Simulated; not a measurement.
C2H6AlO: results and run times by method

C2H6AlO (SMILES [AlH2][O+]1CC1) has 10 atoms, and is taken here with a charge of +1 and with spin multiplicity 1. A run at the r²SCAN-D4/def2-SVP level (90 basis functions) finished in 2.1 s, on 1 thread of an Arm Neoverse V2.

Neighbour distances include: Al–O 1.77 Å, C–O 1.44 Å, C–C 1.45 Å, Al–H 1.52 Å. Single points, run with an electronic-structure code. Each one ran with 1 thread of an Arm Neoverse V2.

Method     Basis                    Energy (hartree)  Wall time  Notes
r²SCAN-D4  def2-SVP (90 functions)  −396.86363        2.1 s      no search from other starts
HF         STO-3G (30 functions)    −391.01320        0.14 s

No cost ratio is given, since the runs differ in settings.

The r²SCAN-D4/def2-SVP run was launched with:
    dft run input.yaml --threads 1 --pin off --max-ram 2610MiB --events-out events.jsonl --progress --plain --runs-dir runs

Times are wall-clock times, each measured once on a shared host, where other jobs can slow it. The program was a development build of December 2026, and later builds may differ in speed. Unless noted, its times include a search for a lower state from other starts. Results belong to these settings; their convergence is not shown here.
